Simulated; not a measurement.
The cost of calculations on CH2CuTe

CH2CuTe has 5 atoms, and is taken here as neutral and with spin multiplicity 2. A run at the CCSD(T)/def2-SVP level (81 basis functions) needed 1.9 min, on 1 thread of an Intel Xeon 6975P-C (Granite Rapids).

Neighbour distances include: Cu–Te 2.71 Å, C–Te 1.97 Å, Cu–C 1.91 Å, Cu–H 1.52 Å. Single points, run with an electronic-structure code. Settings: unrestricted; core potential. Hardware for each run: 1 thread of an Intel Xeon 6975P-C (Granite Rapids).

Method   Basis                       Energy (hartree)  Correlation energy (hartree)  Dipole (D)  Wall time  Notes
PBE0     def2-TZVPD (162 functions)  −1947.49821       –                             3.52        32 s       also forces
MP2      def2-TZVPP (173 functions)  −1946.27746       −1.36966                      –           2.5 min    10 frozen orbitals
CCSD(T)  def2-SVP (81 functions)     −1945.24652       −0.63583                      –           1.9 min    10 frozen orbitals

No ratio to PBE0/def2-TZVPD is drawn for MP2/def2-TZVPP or CCSD(T)/def2-SVP, since the runs differ in settings. ⟨S²⟩ of the unrestricted determinant reaches 1.29, against 0.75 for a pure spin state. The T1 diagnostic reaches 0.069, so coupled cluster is less dependable here than usual.

The CCSD(T)/def2-SVP run was launched with:
    dft run input.yaml --threads 1 --pin off --max-ram 2610MiB --events-out events.jsonl --progress --plain --runs-dir runs

Times are wall-clock times, each measured once on a host shared with other jobs, which makes it rough. The program was a development build of December 2026, and later builds may differ in speed. Unless noted, its times include a search for a lower state from other starts. The results hold for the settings shown, and need not be converged.
